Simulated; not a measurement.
# The cost of calculations on GePH2

GePH2 has 4 atoms, and is taken here with a charge of +1 and with spin multiplicity 3, which need not be its ground state. A run at the CCSDT(Q)/cc-pVTZ level (105 basis functions) needed 36 s, on one NVIDIA H100 GPU and 2 threads of an AMD EPYC 7R13 (Zen 3). Every run below took under five minutes.

Neighbour distances: Ge–P 2.57 Å, P–H 1.42 Å. Single points, run with an electronic-structure code.

| Method | Basis | Energy (hartree) | Correlation energy (hartree) | Wall time | Hardware | Notes |
| --- | --- | --- | --- | --- | --- | --- |
| BLYP | cc-pVTZ (105 functions) | −2419.31214 | – | 6.5 s | 1 × NVIDIA H100 + 2 threads, AMD EPYC 7R13 (Zen 3) | unrestricted |
| PBE | cc-pVTZ (105 functions) | −2418.77092 | – | 7.0 s | 1 × NVIDIA H100 + 2 threads, AMD EPYC 7R13 (Zen 3) | unrestricted |
| r²SCAN | cc-pVTZ (105 functions) | −2419.20489 | – | 9.0 s | 1 × NVIDIA H100 + 2 threads, AMD EPYC 7R13 (Zen 3) | unrestricted; also forces |
| HF | cc-pVTZ (105 functions) | −2417.01902 | – | 11 s | 1 thread, AMD EPYC 7R13 (Zen 3) | unrestricted |
| B3LYP | cc-pVTZ (105 functions) | −2419.31571 | – | 5.5 s | 1 × NVIDIA H100 + 2 threads, AMD EPYC 7R13 (Zen 3) | unrestricted |
| PBE0 | cc-pVTZ (105 functions) | −2418.85280 | – | 7.0 s | 1 × NVIDIA H100 + 2 threads, AMD EPYC 7R13 (Zen 3) | unrestricted; also forces |
| ωB97M-V | cc-pVTZ (105 functions) | −2419.10310 | – | 13 s | 1 × NVIDIA H100 + 2 threads, AMD EPYC 7R13 (Zen 3) | unrestricted; also forces |
| B2PLYP | cc-pVTZ (105 functions) | −2418.70985 | – | 7.0 s | 1 × NVIDIA H100 + 2 threads, AMD EPYC 7R13 (Zen 3) | 19 frozen orbitals; unrestricted |
| MP2 | cc-pVDZ (55 functions) | −2417.08157 | −0.15637 | 2.6 s | 1 thread, Intel Xeon 6975P-C (Granite Rapids) | 19 frozen orbitals; restricted open-shell; also forces |
| RPA@PBE | cc-pVTZ (105 functions) | −2417.38066 | −0.39819 | 9.5 s | 1 × NVIDIA H100 + 2 threads, AMD EPYC 7R13 (Zen 3) | 19 frozen orbitals; unrestricted |
| SC-NEVPT2(10,7) | cc-pVDZ (55 functions) | −2417.06706 | – | 6.0 s | 1 thread, Intel Xeon 6975P-C (Granite Rapids) | frozen core; restricted open-shell |
| CCSD(T) | cc-pVTZ (105 functions) | −2417.25123 | −0.23219 | 20 s | 1 × NVIDIA H100 + 2 threads, AMD EPYC 7R13 (Zen 3) | 19 frozen orbitals; unrestricted; also forces |
| CCSDT | cc-pVDZ (55 functions) | −2417.12618 | −0.19318 | 60 s | 1 thread, Intel Xeon 6975P-C (Granite Rapids) | 19 frozen orbitals; unrestricted; also forces |
| CCSDT(Q) | cc-pVTZ (105 functions) | −2417.25323 | −0.23418 | 36 s | 1 × NVIDIA H100 + 2 threads, AMD EPYC 7R13 (Zen 3) | 19 frozen orbitals; unrestricted |

No ratio to PBE/cc-pVTZ is drawn for the higher levels, because of different hardware or settings or searches for a lower state. CCSDT(Q)/cc-pVTZ lies 2.00 millihartree below CCSD(T)/cc-pVTZ.

The CCSDT(Q)/cc-pVTZ run was launched with `dft run in.yaml --threads 2 --pin off --events-out ev --progress --plain --max-ram 16896MiB --backend cuda --devices 0, --max-vram 18GiB`.

Times are wall-clock times, each measured once on a host shared with other jobs, which makes it rough. Other jobs may have used the GPU too. The times of the program are those of a development build of December 2026. Unless noted, its times include a search for a lower state from other starts. The results hold for the settings shown, and need not be converged.
